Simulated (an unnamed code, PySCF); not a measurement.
# C5H4: results and run times by method

C5H4 (SMILES C#CC=C=C) has 9 atoms, and is taken here as neutral and with spin multiplicity 1. A geometry optimisation at the B2PLYP/def2-TZVPP level (211 basis functions) needed 77 s in the unnamed code, on 4 threads of an Arm Neoverse V1.

Neighbour distances at the start: C–C 1.23 to 1.42 Å, C–H 1.08 to 1.11 Å. Geometry optimisations, run with the unnamed code.

| Method | Basis | Energy (hartree) | Dipole (D) | Wall time | Hardware | Notes |
| --- | --- | --- | --- | --- | --- | --- |
| PBE-D4 | def2-SVP (90 functions) | −192.41144 | 0.69 | 3.5 s | 4 threads, Arm Neoverse V1 |  |
| r²SCAN-D4 | def2-TZVPP (211 functions) | −192.75372 | 0.78 | 23 s | 4 threads, Arm Neoverse V1 |  |
| HF | 6-31G* (83 functions) | −191.53389 | 0.74 | 4.9 s | 4 threads, Arm Neoverse V1 |  |
| B3LYP-D4 | def2-TZVPP (211 functions) | −192.89191 | 0.75 | 20 s | 4 threads, Arm Neoverse V1 |  |
| PBE0-D4 | def2-TZVPP (211 functions) | −192.63360 | 0.77 | 12 s | 4 threads, Intel Xeon 6975P-C (Granite Rapids) |  |
| B2PLYP | def2-TZVPP (211 functions) | −192.70221 | – | 77 s | 4 threads, Arm Neoverse V1 | 5 frozen orbitals |

No ratio to PBE-D4/def2-SVP is drawn for the higher levels, since the runs differ in hardware or settings.

Another geometry was used too. Neighbour distances: C–C 1.20 to 1.41 Å, C–H 1.05 to 1.08 Å. Single points with forces, computed with PySCF 2.14.0. Hardware for each run: 1 thread of an Intel Xeon at 2.7 GHz.

| Method | Basis | Energy (hartree) | HOMO–LUMO gap (eV) | Dipole (D) |
| --- | --- | --- | --- | --- |
| SVWN5 | 6-31G* (78 functions) | −190.98132 | 4.32 | 0.67 |
| r²SCAN | cc-pVTZ (206 functions) | −192.74762 | 4.67 | 0.79 |
| B3LYP | 6-31G* (78 functions) | −192.79429 | 5.96 | 0.64 |

The B2PLYP/def2-TZVPP run was launched with `dft run input.yaml --threads 4 --pin off --max-ram 10240MiB --backend cpu --events-out ev --progress --plain --runs-dir out`.

Each time is the wall time of a single run on a shared host, where other jobs can slow it. The unnamed code was a development build of December 2026, and later builds may differ in speed. Unless noted, its times include a search for a lower state from other starts. Results belong to these settings; their convergence is not shown here.
